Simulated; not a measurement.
C2H2P2 at 2 levels of theory: results, times and hardware

C2H2P2 (SMILES c1c2[pH]p1-2) has 6 atoms, and is taken here as neutral and with spin multiplicity 1. A run at the r²SCAN-D4/def2-SVP level (74 basis functions) took 1.8 s, on 1 thread of an Arm Neoverse V2. Every run below took under ten seconds.

Neighbour distances include: P–P 2.16 Å, C–P 1.77 to 2.14 Å, C–C 1.35 Å, P–H 1.41 Å. Single points, computed with an electronic-structure code. Each run used 1 thread of an Arm Neoverse V2.

Method     Basis                    Energy (hartree)  Wall time  Notes
r²SCAN-D4  def2-SVP (74 functions)  −759.62090        1.8 s      no search from other starts
HF         STO-3G (30 functions)    −749.61610        0.14 s

No ratio is drawn from the two times, since the runs differ in settings.

The r²SCAN-D4/def2-SVP run was launched with:
    dft run input.yaml --threads 1 --pin off --max-ram 2610MiB --events-out events.jsonl --progress --plain --runs-dir runs

Each time is the wall time of a single run on a host shared with other jobs, which makes it rough. The times of the program are those of a development build of December 2026. Unless noted, its times include a search for a lower state from other starts. The results hold for the settings shown, and need not be converged.
